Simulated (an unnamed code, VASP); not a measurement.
# Timings for ZrP2: PBE and r²SCAN

The system is a crystal of composition ZrP2. A run at the r²SCAN level (3 atoms, 8×8×8 k mesh) needed 2.2 min in VASP, with 1 MPI rank on an Intel Xeon (Emerald Rapids).

Starting cell: 3 atoms, space group I4/mmm, edges of 4.817 Å, angles of 136.9°, 136.9° and 62.5°, 17.15 Å³ per atom. Relaxation of cell and atoms, run with the unnamed code. Further output: fields on a grid. Settings: plane waves to 420 eV with PAW; an 18×18×18 k mesh; no spin polarisation; PBE. Result: relaxed volume 17.17 Å³/atom, no gap.

Another cell: 3 atoms, space group I4/mmm, edges of 4.093 Å, angles of 116.7°, 116.7° and 95.8°, 16.88 Å³ per atom. Single point with forces, stress and fields on a grid, computed with VASP 6.6.1. Settings: plane waves to 550 eV with PAW (P, Zr_sv); an 8×8×8 k mesh; no spin polarisation. r²SCAN took 2.2 min with 1 MPI rank on an Intel Xeon (Emerald Rapids). Result: no gap, pressure 25.8 GPa.

The time of r²SCAN includes a first step with PBE, which took 32 s.

Each step of the r²SCAN run was launched with `mpirun -np 1 vasp_std > vasp.out`.

Each time is the wall time of a single run on a shared host, where other jobs can slow it. The unnamed code was a development build of December 2026. The results hold for the settings shown, and need not be converged.
